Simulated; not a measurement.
CH3ClFSi: results and run times by method

CH3ClFSi (SMILES FC[SiH+]Cl) has 7 atoms, and is taken here with a charge of +1 and with spin multiplicity 1. A run at the CCSD(T)/def2-TZVP level (154 basis functions) needed 42 s, on 1 thread of an Arm Neoverse V1. Every run below took under a minute.

Neighbour distances include: Si–Cl 1.94 Å, Si–C 1.92 Å, C–F 1.37 Å, Si–H 1.45 Å. Single points, computed with an electronic-structure code. Each run used 1 thread of an Arm Neoverse V1.

Method     Basis                    Energy (hartree)  Wall time  Notes
r²SCAN-D4  def2-SVP (79 functions)  −888.67160        2.2 s      no search from other starts
HF         STO-3G (31 functions)    −877.15617        0.16 s

No cost ratio is given, since the runs differ in settings.

Another geometry was used too. Neighbour distances include: Si–Cl 1.98 Å, Si–C 1.88 Å, C–F 1.36 Å, Si–H 1.48 Å. Single point, run with an electronic-structure code. Settings: def2-TZVP (154 functions). CCSD(T) (12 frozen orbitals) took 42 s on 1 thread of an Arm Neoverse V1. Result: energy −888.05045 hartree, correlation energy −0.75175 hartree.

The CCSD(T)/def2-TZVP run was launched with:
    dft run input.yaml --threads 1 --pin off --max-ram 2610MiB --events-out events.jsonl --progress --plain --runs-dir runs

Times are wall-clock times, each measured once on a shared host, where other jobs can slow it. The program was a development build of December 2026, and later builds may differ in speed. Unless noted, its times include a search for a lower state from other starts. The results hold for the settings shown, and need not be converged.
